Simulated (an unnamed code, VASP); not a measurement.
BaMnO3: results and run times by method

The system is a crystal of composition BaMnO3. A run at the HSE06 level (5 atoms, 3×3×3 k mesh) needed 8.1 min in VASP, with 1 MPI rank on an Intel Xeon Platinum 8488C (Sapphire Rapids).

Cell: 5 atoms, space group Pm-3m, edges of 4.033 Å, angles of 90°, 13.12 Å³ per atom. Single points with populations, run with VASP 6.6.1. Settings: spin-polarised.

Method    Basis                          k mesh  Gap (eV)  Pressure (GPa)  Net moment (μB)  Wall time  Hardware                                                 Notes
PBE       PAW (Ba_sv, Mn_pv, O), 600 eV  7×7×7   none      −7.2            3.04             62 s       1 MPI rank, Intel Xeon Platinum 8488C (Sapphire Rapids)
r²SCAN+U  PAW (Ba_sv, Mn_pv, O), 660 eV  6×6×6   none      3.8             3.00             6.1 min    1 MPI rank, AMD EPYC (Zen 5)                             U = 8 eV on Mn

No cost ratio is given, since the runs differ in hardware and settings. The time of r²SCAN+U includes a first step with PBE, which took 2.1 min.

Starting cell: 10 atoms, space group Pm-3m, edges of 5.740, 4.059 and 5.740 Å, angles of 90°, 13.37 Å³ per atom. Relaxation of cell and atoms, computed with the unnamed code. Further output: DOS, Bader charges, populations and fields on a grid. Settings: plane waves to 500 eV with PAW; a 4×6×4 k mesh; spin-polarised; symmetry off; started from an earlier run; r²SCAN+U (U = 3.21 eV on Mn, 4.53 eV on O). Result: relaxed volume 13.00 Å³/atom, no gap, net moment 6.00 μB.

Another cell: 5 atoms, space group Pm-3m, edges of 3.939 Å, angles of 90°, 12.23 Å³ per atom. Single point with populations, computed with VASP 6.6.1. Settings: plane waves to 520 eV with PAW (Ba_sv, Mn_pv, O); a 3×3×3 k mesh; spin-polarised. HSE06 (PRECFOCK = Fast) took 8.1 min with 1 MPI rank on an Intel Xeon Platinum 8488C (Sapphire Rapids). Result: no gap, pressure −0.2 GPa, net moment 3.57 μB.

The time of HSE06 includes a first step with PBE, which took 28 s.

Each step of the HSE06 run was launched with:
    mpirun -np 1 vasp_std > vasp.out

Times are wall-clock times, each measured once on a host shared with other jobs, which makes it rough. The unnamed code was a development build of December 2026. The 3×3×3 mesh is coarse, and a denser one would cost more. The results hold for the settings shown, and need not be converged.
